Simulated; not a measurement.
Timings for C5H3NSe: r²SCAN, CCSD(T) and more

C5H3NSe (SMILES N#Cc1cc[se]c1) has 10 atoms, and is taken here as neutral and with spin multiplicity 1. A run at the CCSD(T)/def2-SVP level (131 basis functions) took 20 s, on 4 threads of an Arm Neoverse V2. Every run below took under a minute.

Neighbour distances: C–Se 1.85 to 1.86 Å, C–N 1.17 Å, C–C 1.37 to 1.44 Å, C–H 1.09 Å. Single points, computed with an electronic-structure code. Each run used 4 threads of an Arm Neoverse V2.

Method   Basis                       Energy (hartree)  Correlation energy (hartree)  HOMO–LUMO gap (eV)  Dipole (D)  Wall time  Notes
PBE0     def2-SVPD (185 functions)   −2647.56719       –                             5.79                4.57        4.5 s      also forces
MP2      def2-TZVPP (276 functions)  −2646.66963       −1.23930                      –                   –           6.6 s      15 frozen orbitals
CCSD(T)  def2-SVP (131 functions)    −2645.95501       −1.10055                      –                   –           20 s       15 frozen orbitals

No ratio to PBE0/def2-SVPD is drawn for MP2/def2-TZVPP or CCSD(T)/def2-SVP, since the runs differ in settings.

Another geometry was used too. Neighbour distances: C–Se 1.84 to 1.86 Å, C–N 1.15 Å, C–C 1.35 to 1.43 Å, C–H 1.07 to 1.08 Å. Single point, computed with an electronic-structure code. Settings: def2-SVP (131 functions); no search from other starts. r²SCAN-D4 took 1.4 s on 4 threads of an Arm Neoverse V2. Result: energy −2647.98235 hartree.

The CCSD(T)/def2-SVP run was launched with:
    dft run input.yaml --threads 4 --pin off --max-ram 7830MiB --events-out events.jsonl --progress --plain --runs-dir runs

Each time is the wall time of a single run on a shared host, where other jobs can slow it. The times of the program are those of a development build of December 2026. Unless noted, its times include a search for a lower state from other starts. Results belong to these settings; their convergence is not shown here.
